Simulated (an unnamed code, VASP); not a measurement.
# The cost of calculations on InSi23HO48

The system is a supercell of composition InSi23HO48 with a charge of −1 per cell. A run at the HSE06 level (73 atoms, 1×1×1 k mesh) needed 2.3 min in the unnamed code, on 8 threads of an Arm Neoverse V2, building on an earlier run.

Cell: 73 atoms, edges of 10.042, 10.042 and 11.019 Å, angles of 90°, 90° and 120°, 13.18 Å³ per atom. Single points with forces, computed with the unnamed code. Settings: spin-polarised; total moment held. Hardware for each run: 8 threads of an Arm Neoverse V2.
- PBE (plane waves to 420 eV with PAW (an earlier set); 2×2×2 shifted mesh; started from an earlier run; also populations, field gradients and analysis of states): 87 s; gap 0.71 eV, largest force 0.136 eV/Å, net moment 1.00 μB
- r²SCAN (plane waves to 500 eV with PAW (an earlier set); 1×1×1 mesh): 23 s; gap 1.14 eV, largest force 0.469 eV/Å, net moment 1.00 μB
- HSE06 (plane waves to 420 eV with PAW (an earlier set); 1×1×1 mesh; started from an earlier run; also populations, field gradients and analysis of states): 2.3 min; gap 1.74 eV, largest force 0.643 eV/Å, net moment 1.00 μB

No ratio to PBE is drawn for r²SCAN or HSE06, since the runs differ in settings.

The cell is the same as above. Single point with forces, stress and populations, run with VASP 6.6.1. Settings: plane waves to 580 eV with PAW (H, In_d, O, Si); a 1×1×1 k mesh; spin-polarised; total moment held; r²SCAN on one NVIDIA H100 GPU and 4 MPI ranks on an AMD EPYC 7R13 (Zen 3). Result: largest force 0.442 eV/Å, net moment 1.00 μB.

The HSE06 run was launched with `dft run input.yaml --threads 8 --pin off --max-ram 19783MiB --backend cpu --events-out ev --progress --plain --runs-dir out`.

Times are wall-clock times, each measured once on a shared host, where other jobs can slow it. The unnamed code was a development build of December 2026, and later builds may differ in speed. With spin, its times can include a search for a lower state. Gaps lie between the cell's highest filled and lowest empty level on the k mesh. The 1×1×1 mesh is coarse, and a denser one would cost more. The results hold for the settings shown, and need not be converged.
